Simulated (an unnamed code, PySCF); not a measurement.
# C4H11OPSi: results and run times by method

C4H11OPSi (SMILES CC1C([SiH3])C[PH]1=O) has 18 atoms, and is taken here as neutral and with spin multiplicity 1. An NMR calculation at the PBE0/pcSseg-1 level (188 basis functions) finished in PySCF.

Neighbour distances include: P–O 1.46 Å, C–P 1.84 to 1.85 Å, Si–C 1.91 Å, C–C 1.51 to 1.55 Å. Single points, run with the unnamed code. Each one ran with 4 threads of an Arm Neoverse V1.

| Method | Basis | Energy (hartree) | Wall time | Notes |
| --- | --- | --- | --- | --- |
| r²SCAN-D4 | def2-SVP (161 functions) | −864.53826 | 3.9 s | no search from other starts |
| HF | STO-3G (54 functions) | −852.27420 | 0.49 s |  |

No cost ratio is given, since the runs differ in settings.

Another geometry was used too. Neighbour distances include: P–O 1.46 Å, C–P 1.84 to 1.86 Å, Si–C 1.90 Å, C–C 1.52 to 1.55 Å. NMR calculation with field gradients, computed with PySCF 2.14.0 (with in-house routines). Settings: pcSseg-1 (188 functions); density fitting. Result: mean C shielding 159.3 ppm, mean H shielding 28.79 ppm, HOMO–LUMO gap 8.08 eV.

The r²SCAN-D4/def2-SVP run was launched with `dft run input.yaml --threads 4 --pin off --max-ram 7830MiB --events-out events.jsonl --progress --plain --runs-dir runs`.

Each time is the wall time of a single run on a host shared with other jobs, which makes it rough. The times of the unnamed code are those of a development build of December 2026. Unless noted, its times include a search for a lower state from other starts. Results belong to these settings; their convergence is not shown here.
